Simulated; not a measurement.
How long does HSE06 take for TiGa64O96?

The system is a supercell of composition TiGa64O96 with a charge of +2 per cell. A run at the HSE06 level (161 atoms, 1×1×1 k mesh) needed 49 s, on one NVIDIA H100 GPU and 4 threads of an AMD EPYC 7R13 (Zen 3), building on an earlier run. Every run below took under a minute.

Cell: 161 atoms, edges of 12.456, 12.333 and 11.754 Å, angles of 90°, 103.7° and 90°, 10.90 Å³ per atom. Single points with forces, computed with an electronic-structure code. Settings: a 1×1×1 k mesh; no spin polarisation. Each one ran with one NVIDIA H100 GPU and 4 threads of an AMD EPYC 7R13 (Zen 3).

Method  Basis                         Gap (eV)  Largest force (eV/Å)  Wall time  Notes
PBE     PAW (an earlier set), 420 eV  0.62      0.013                 2.5 s      started from an earlier run
r²SCAN  PAW (an earlier set), 500 eV  0.40      0.253                 5.6 s
HSE06   PAW (an earlier set), 420 eV  0.78      0.602                 49 s       started from an earlier run; also populations and analysis of states

No ratio to PBE is drawn for r²SCAN or HSE06, since the runs differ in settings. From PBE to HSE06 the gap goes from 0.62 to 0.78 eV. At one k point in this cell, the results of HSE06 may be off.

Times are wall-clock times, each measured once on a host shared with other jobs, which makes it rough. Other jobs may have used the GPU too. The times of the program are those of a development build of December 2026. Gaps lie between the cell's highest filled and lowest empty level on the k mesh. The results hold for the settings shown, and need not be converged.
